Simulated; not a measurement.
# What PBE and RPA@PBE cost for Cd6H18Se6

Cd6H18Se6 has 30 atoms, and is taken here as neutral and with spin multiplicity 1. A run at the RPA@PBE/def2-SVP level (468 basis functions) took 12 s, on one NVIDIA H100 GPU and 2 threads of an AMD EPYC 7R13 (Zen 3), building on an earlier run. Every run below took under a minute.

Neighbour distances: Cd–Se 2.68 to 3.12 Å, Cd–H 1.68 to 1.69 Å, Se–H 1.47 Å, H–H 0.76 Å. No bond of normal length joins Cd6H12Se6, H2, H2 and H2, which come within 2.44 Å. Single points, computed with an electronic-structure code. Hardware for each run: one NVIDIA H100 GPU and 2 threads of an AMD EPYC 7R13 (Zen 3).

| Method | Basis | Energy (hartree) | Correlation energy (hartree) | HOMO–LUMO gap (eV) | Dipole (D) | Wall time | Notes |
| --- | --- | --- | --- | --- | --- | --- | --- |
| PBE | def2-mTZVPP (504 functions) | −15424.64425 | – | – | – | 6.5 s | density fitting; core potential |
| revPBE-D4 | def2-TZVP (636 functions) | −15426.06597 | – | 3.57 | – | 6.5 s | no search from other starts; density fitting; core potential; started from an earlier run |
| B97M-V | def2-TZVP (636 functions) | −15424.23074 | – | 3.70 | – | 10 s | no search from other starts; density fitting; core potential; started from an earlier run |
| r²SCAN-D4 | def2-TZVP (636 functions) | −15427.17790 | – | 3.91 | – | 7.5 s | no search from other starts; density fitting; core potential; started from an earlier run |
| HF | STO-3G (288 functions) | −46721.77551 | – | 13.09 | – | 4.9 s | no search from other starts |
| B3LYP-D4 | def2-TZVP (636 functions) | −15427.53088 | – | 4.74 | 4.80 | 9.0 s | no search from other starts; density fitting; core potential; started from an earlier run; also forces |
| PBE0-D4 | def2-TZVP (636 functions) | −15425.15816 | – | 5.16 | – | 7.0 s | no search from other starts; density fitting; core potential; started from an earlier run |
| MP2 | def2-SVP (468 functions) | −15412.68020 | −3.87248 | – | – | 11 s | 54 frozen orbitals; no search from other starts; core potential; started from an earlier run |
| RPA@PBE | def2-SVP (468 functions) | −15414.05984 | −5.49597 | – | – | 12 s | 54 frozen orbitals; no search from other starts; core potential; started from an earlier run |

No ratio to PBE/def2-mTZVPP is drawn for the higher levels, since the runs differ in settings.

The RPA@PBE/def2-SVP run was launched with `dft run in.yaml --threads 2 --pin off --events-out ev --progress --plain --max-ram 32768MiB --backend cuda --devices 0, --max-vram 18GiB`.

Each time is the wall time of a single run on a shared host, where other jobs can slow it. Other jobs may have used the GPU too. The program was a development build of December 2026, and later builds may differ in speed. Unless noted, its times include a search for a lower state from other starts. Results belong to these settings; their convergence is not shown here.
